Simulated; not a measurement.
C4H9Zn: results and run times by method

C4H9Zn has 14 atoms, and is taken here as neutral and with spin multiplicity 2. A run at the CCSD(T)/def2-SVP level (132 basis functions) needed 75 s, on 8 threads of an Arm Neoverse V1.

Neighbour distances: Zn–C 1.95 to 1.98 Å, C–C 1.46 to 1.53 Å, C–H 1.09 to 1.11 Å. Single points, run with an electronic-structure code. Settings: def2-SVP (132 functions); unrestricted. Each one ran with 8 threads of an Arm Neoverse V1.

Method   Energy (hartree)  Correlation energy (hartree)  Wall time  Notes
BLYP     −1936.76122       –                             1.6 s
SVWN5    −1932.39400       –                             0.89 s
r²SCAN   −1936.67888       –                             3.6 s
HF       −1934.08014       –                             0.99 s
B3LYP    −1936.84623       –                             2.1 s
PBE0-D4  −1936.35746       –                             2.1 s
ωB97M-V  −1936.58861       –                             8.1 s
B2PLYP   −1936.27771       –                             2.8 s      9 frozen orbitals
MP2      −1935.02241       −0.94226                      1.2 s      9 frozen orbitals
RPA@PBE  −1935.48059       −1.45167                      2.7 s      9 frozen orbitals
CCSD(T)  −1935.08358       −1.00344                      75 s       9 frozen orbitals

No ratio to BLYP is drawn for the higher levels, because of different settings or searches for a lower state. MP2 gives 94 % of the correlation energy of CCSD(T).

The CCSD(T) run was launched with:
    dft run input.yaml --threads 8 --pin off --max-ram 17400MiB --events-out events.jsonl --progress --plain --runs-dir runs

Each time is the wall time of a single run on a host shared with other jobs, which makes it rough. The program was a development build of December 2026, and later builds may differ in speed. Unless noted, its times include a search for a lower state from other starts. Results belong to these settings; their convergence is not shown here.
